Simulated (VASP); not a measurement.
# YSe: results and run times by method

The system is a crystal of composition YSe. A run at the r²SCAN level (4 atoms, 8×8×6 k mesh) needed 9.3 min in VASP, with 1 MPI rank on an Intel Xeon.

Cell: 4 atoms, space group P4/nmm, edges of 5.562, 5.562 and 3.938 Å, angles of 90°, 30.45 Å³ per atom. Single points with forces and stress, computed with VASP 6.6.1. Settings: an 8×8×6 k mesh; no spin polarisation. Hardware for each run: 1 MPI rank on an Intel Xeon.

| Method | Basis | Gap (eV) | Pressure (GPa) | Largest force (eV/Å) | Wall time |
| --- | --- | --- | --- | --- | --- |
| LDA | PAW (Se, Y_sv), 500 eV | none | −3.8 | 0.136 | 2.4 min |
| PBE | PAW (Se, Y_sv), 500 eV | none | 0.0 | 0.001 | 2.5 min |
| r²SCAN | PAW (Se, Y_sv), 550 eV | none | −0.1 | 0.035 | 9.3 min |

No ratio to PBE is drawn for r²SCAN, since the runs differ in settings. The time of r²SCAN includes a first step with PBE, which took 2.2 min.

Each step of the r²SCAN run was launched with `mpirun -np 1 vasp_std > vasp.out`.

Each time is the wall time of a single run on a shared host, where other jobs can slow it. The results hold for the settings shown, and need not be converged.
